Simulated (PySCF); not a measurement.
# The cost of calculations on C3H4NO3S2

C3H4NO3S2 (SMILES CS(=O)C(C#N)S(=O)[O-]) has 13 atoms, and is taken here with a charge of −1 and with spin multiplicity 1. An NMR calculation at the PBE0/pcSseg-1 level (187 basis functions) needed 37 s in PySCF, on 1 thread of an Arm Neoverse V2. Every run below took under a minute.

Neighbour distances include: S–O 1.48 Å, C–S 1.84 to 2.04 Å, C–N 1.16 Å, C–C 1.39 Å. NMR calculation with field gradients and fields on a grid, run with PySCF 2.14.0 (with in-house routines). Settings: pcSseg-1 (187 functions); density fitting. PBE0 took 37 s on 1 thread of an Arm Neoverse V2. Result: mean C shielding 103.2 ppm, mean H shielding 28.64 ppm, HOMO–LUMO gap 5.26 eV.

Neighbour distances include: S–O 1.48 Å, C–S 1.84 to 2.04 Å, C–N 1.16 Å, C–C 1.39 Å. NMR calculation, run with PySCF 2.14.0 (with in-house routines). Settings: pcSseg-1 (187 functions); density fitting; continuum solvent, chloroform. revPBE took 24 s on 1 thread of an Intel Xeon at 2.8 GHz. Result: mean C shielding 99.8 ppm, mean H shielding 28.40 ppm, HOMO–LUMO gap 3.28 eV.

Times are wall-clock times, each measured once on a shared host, where other jobs can slow it. Results belong to these settings; their convergence is not shown here.
